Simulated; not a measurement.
# Timings for CuF: PBE, CCSD(T) and more

CuF (SMILES [Cu+].[F-]) has 2 atoms, and is taken here as neutral and with spin multiplicity 1. A run at the CCSD(T)/def2-TZVPPD level (107 basis functions) took 3.1 s, on 2 threads of an Intel Xeon 6975P-C (Granite Rapids). Every run below took under ten seconds.

No bond of normal length joins Cu and F, which come within 3.53 Å. Single points, run with an electronic-structure code. Settings: def2-TZVPPD (107 functions). Each one ran with 2 threads of an Intel Xeon 6975P-C (Granite Rapids).
- PBE-D4: 2.1 s; energy −1739.95788 hartree
- r²SCAN-D4: 4.7 s; energy −1740.22051 hartree
- B3LYP-D4: 2.2 s; energy −1740.33759 hartree
- PBE0-D4: 0.80 s; energy −1739.93844 hartree, HOMO–LUMO gap 1.64 eV
- ωB97M-V: 1.7 s; energy −1740.15940 hartree
- CCSD(T) (10 frozen orbitals): 3.1 s; energy −1739.00731 hartree, correlation energy −0.70978 hartree

With matching settings and hardware, r²SCAN-D4 took about 2.3 times as long as PBE-D4, ωB97M-V about 0.83 times and CCSD(T) about 1.5 times. A ratio under one can come from fewer iterations or a quieter host. No ratio to PBE-D4 is drawn for PBE0-D4, because of a very short run. The T1 diagnostic reaches 0.062, so coupled cluster is less dependable here than usual.

The CCSD(T) run was launched with `dft run in.yaml --threads 2 --pin off --events-out ev --progress --plain --max-ram 5222MiB`.

Times are wall-clock times, each measured once on a host shared with other jobs, which makes it rough. The times of the program are those of a development build of December 2026. Unless noted, its times include a search for a lower state from other starts. Results belong to these settings; their convergence is not shown here.
